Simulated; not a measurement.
# Si2NH7O3 at 11 levels of theory: results, times and hardware

Si2NH7O3 (SMILES O[SiH2]N[SiH](O)O) has 13 atoms, and is taken here as neutral and with spin multiplicity 1. A run at the CCSD(T)/def2-TZVPP level (306 basis functions) took 8.0 s, on one NVIDIA H100 GPU and 2 threads of an AMD EPYC 7R13 (Zen 3). Every run below took under ten seconds.

Neighbour distances include: Si–O 1.63 to 1.66 Å, Si–N 1.71 to 1.72 Å, Si–H 1.48 to 1.49 Å, O–H 0.96 Å. Single points, computed with an electronic-structure code. Hardware for each run: one NVIDIA H100 GPU and 2 threads of an AMD EPYC 7R13 (Zen 3).

| Method | Basis | Energy (hartree) | Correlation energy (hartree) | HOMO–LUMO gap (eV) | Dipole (D) | Wall time | Notes |
| --- | --- | --- | --- | --- | --- | --- | --- |
| LDA | def2-TZVPP (306 functions) | −859.58838 | – | 5.98 | – | 3.7 s |  |
| revPBE-D4 | def2-TZVPP (306 functions) | −863.79371 | – | 6.10 | – | 2.9 s |  |
| B97M-V | def2-TZVPP (306 functions) | −863.76724 | – | 6.72 | – | 3.8 s |  |
| r²SCAN-D4 | def2-TZVPP (306 functions) | −863.80614 | – | 6.94 | 0.88 | 5.5 s | also forces |
| HSE06-D4 | def2-TZVPP (306 functions) | −863.42324 | – | 7.54 | – | 6.5 s |  |
| PBE0-D4 | def2-TZVPP (306 functions) | −863.44996 | – | 8.32 | – | 4.9 s |  |
| r²SCAN0-D4 | def2-TZVPP (306 functions) | −863.75984 | – | 8.90 | – | 4.9 s |  |
| PBE-QIDH | def2-TZVPP (306 functions) | −863.24506 | – | – | – | 7.0 s | 14 frozen orbitals |
| MP2 | def2-QZVPP (578 functions) | −862.67136 | −1.26897 | – | – | 9.5 s | 14 frozen orbitals |
| RPA@PBE | def2-TZVPP (306 functions) | −863.15487 | −1.86483 | – | – | 6.5 s | 14 frozen orbitals |
| CCSD(T) | def2-TZVPP (306 functions) | −862.62106 | −1.25179 | – | – | 8.0 s | 14 frozen orbitals |

No ratio to LDA/def2-TZVPP is drawn for the higher levels, because of different settings or a GPU on a shared host.

The CCSD(T)/def2-TZVPP run was launched with `dft run in.yaml --threads 2 --pin off --events-out ev --progress --plain --max-ram 32768MiB --backend cuda --devices 0, --max-vram 18GiB`.

Each time is the wall time of a single run on a host shared with other jobs, which makes it rough. Other jobs may have used the GPU too. The times of the program are those of a development build of December 2026. Unless noted, its times include a search for a lower state from other starts. The results hold for the settings shown, and need not be converged.
